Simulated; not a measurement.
What HF and r²SCAN cost for C8H6

C8H6 (SMILES C#CC(=C)C(=C)C#C) has 14 atoms, and is taken here as neutral and with spin multiplicity 1. A run at the r²SCAN-D4/def2-SVP level (142 basis functions) needed 4.8 s, on 2 threads of an Arm Neoverse N1. Every run below took under ten seconds.

Neighbour distances: C–C 1.20 to 1.47 Å, C–H 1.05 to 1.08 Å. Single points, run with an electronic-structure code. Each run used 2 threads of an Arm Neoverse N1.

Method     Basis                     Energy (hartree)  HOMO–LUMO gap (eV)  Wall time  Notes
r²SCAN-D4  def2-SVP (142 functions)  −307.85760        3.82                4.8 s      no search from other starts
HF         STO-3G (46 functions)     −302.46940        –                   0.49 s

No cost ratio is given, since the runs differ in settings.

The r²SCAN-D4/def2-SVP run was launched with:
    dft run input.yaml --threads 2 --pin off --max-ram 5220MiB --events-out events.jsonl --progress --plain --runs-dir runs

Times are wall-clock times, each measured once on a host shared with other jobs, which makes it rough. The times of the program are those of a development build of December 2026. Unless noted, its times include a search for a lower state from other starts. Results belong to these settings; their convergence is not shown here.
